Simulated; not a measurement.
CH4SeSi2: results and run times by method

CH4SeSi2 has 8 atoms, and is taken here as neutral and with spin multiplicity 1. A run at the r²SCAN-D4/def2-SVP level (102 basis functions) finished in 3.6 s, on 1 thread of an Intel Xeon Platinum 8375C (Ice Lake). Every run below took under ten seconds.

Neighbour distances: Si–Se 2.11 Å, Si–C 1.88 to 1.94 Å, Si–H 1.46 to 1.50 Å, C–H 1.09 Å. Single points, run with an electronic-structure code. Each run used 1 thread of an Intel Xeon Platinum 8375C (Ice Lake).

Method     Basis                     Energy (hartree)  Wall time  Notes
r²SCAN-D4  def2-SVP (102 functions)  −3020.42693       3.6 s      no search from other starts
HF         STO-3G (45 functions)     −2984.42864       0.71 s

No ratio is drawn from the two times, since the runs differ in settings.

The r²SCAN-D4/def2-SVP run was launched with:
    dft run input.yaml --threads 1 --pin off --max-ram 2610MiB --events-out events.jsonl --progress --plain --runs-dir runs

Each time is the wall time of a single run on a shared host, where other jobs can slow it. The times of the program are those of a development build of December 2026. Unless noted, its times include a search for a lower state from other starts. Results belong to these settings; their convergence is not shown here.
